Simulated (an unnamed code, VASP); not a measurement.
# Ti3Al7 at 2 levels of theory: results, times and hardware

The system is a slab of composition Ti3Al7. A relaxation of the atoms at the r²SCAN level (10 atoms, 9×9×1 k mesh) finished in 4.7 min in the unnamed code, on 1 thread of an Arm Neoverse V1.

Cell: 10 atoms, edges of 3.845, 3.845 and 23.623 Å, angles of 90°. Single point with forces, stress and fields on a grid, run with VASP 6.6.1. Settings: plane waves to 520 eV with PAW (Al, Ti_sv); a 9×9×1 k mesh; no spin polarisation; PBE with 1 MPI rank on an Intel Xeon 6975P-C (Granite Rapids). Result: no gap, largest force 0.006 eV/Å.

Another structure of this composition, at the start: 10 atoms, edges of 3.824, 3.824 and 23.564 Å, angles of 90°. Relaxation of the atoms, run with the unnamed code. Further output: fields on a grid. Settings: plane waves to 500 eV with PAW; a 9×9×1 k mesh; no spin polarisation. r²SCAN took 4.7 min on 1 thread of an Arm Neoverse V1. Result: no gap.

The r²SCAN run was launched with `dft run input.yaml --threads 1 --pin off --max-ram 2560MiB --backend cpu --events-out ev --progress --plain --runs-dir out`.

Each time is the wall time of a single run on a shared host, where other jobs can slow it. The unnamed code was a development build of December 2026, and later builds may differ in speed. Results belong to these settings; their convergence is not shown here.
